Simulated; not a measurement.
The cost of calculations on FeH

The system is a crystal of composition FeH. A relaxation of cell and atoms at the r²SCAN level (2 atoms, 26×26×26 k mesh) needed 2.4 min, on 1 thread of an Arm Neoverse V1. Every run below took under five minutes.

Starting cell: 2 atoms, space group Fm-3m, edges of 2.661 Å, angles of 60°, 6.66 Å³ per atom. Relaxations of cell and atoms, run with an electronic-structure code. Further output: populations. Settings: a 26×26×26 k mesh; spin-polarised.

Method  Basis        Relaxed volume (Å³/atom)  Gap (eV)  Net moment (μB)  Wall time  Hardware
PBE     PAW, 420 eV  6.66                      none      2.12             46 s       1 thread, AMD EPYC 7R43 (Zen 3)
r²SCAN  PAW, 500 eV  6.82                      none      2.55             2.4 min    1 thread, Arm Neoverse V1

No ratio is drawn from the two times, since the runs differ in hardware and settings.

The r²SCAN run was launched with:
    dft run input.yaml --threads 1 --pin off --max-ram 2560MiB --backend cpu --events-out ev --progress --plain --runs-dir out

Each time is the wall time of a single run on a host shared with other jobs, which makes it rough. The times of the program are those of a development build of December 2026. With spin, its times can include a search for a lower state. Some runs may not have reached the lowest state. The results hold for the settings shown, and need not be converged.
